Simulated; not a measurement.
CH4BrSiSn at 2 levels of theory: results, times and hardware

CH4BrSiSn (SMILES [CH3][Sn+]=[SiH]Br) has 8 atoms, and is taken here with a charge of +1 and with spin multiplicity 1. A run at the r²SCAN-D4/def2-SVP level (110 basis functions) took 2.7 s, on 2 threads of an Arm Neoverse V1.

Neighbour distances include: Sn–Si 2.92 Å, Sn–C 2.30 Å, Si–Br 2.27 Å, Si–H 1.55 Å. Single points, run with an electronic-structure code. Hardware for each run: 2 threads of an Arm Neoverse V1.

Method     Basis                     Energy (hartree)  Wall time  Notes
r²SCAN-D4  def2-SVP (110 functions)  −3117.74319       2.7 s      no search from other starts; core potential
HF         STO-3G (63 functions)     −8833.07265       0.99 s

No cost ratio is given, since the runs differ in settings.

The r²SCAN-D4/def2-SVP run was launched with:
    dft run input.yaml --threads 2 --pin off --max-ram 4350MiB --events-out events.jsonl --progress --plain --runs-dir runs

Times are wall-clock times, each measured once on a shared host, where other jobs can slow it. The program was a development build of December 2026, and later builds may differ in speed. Unless noted, its times include a search for a lower state from other starts. The results hold for the settings shown, and need not be converged.
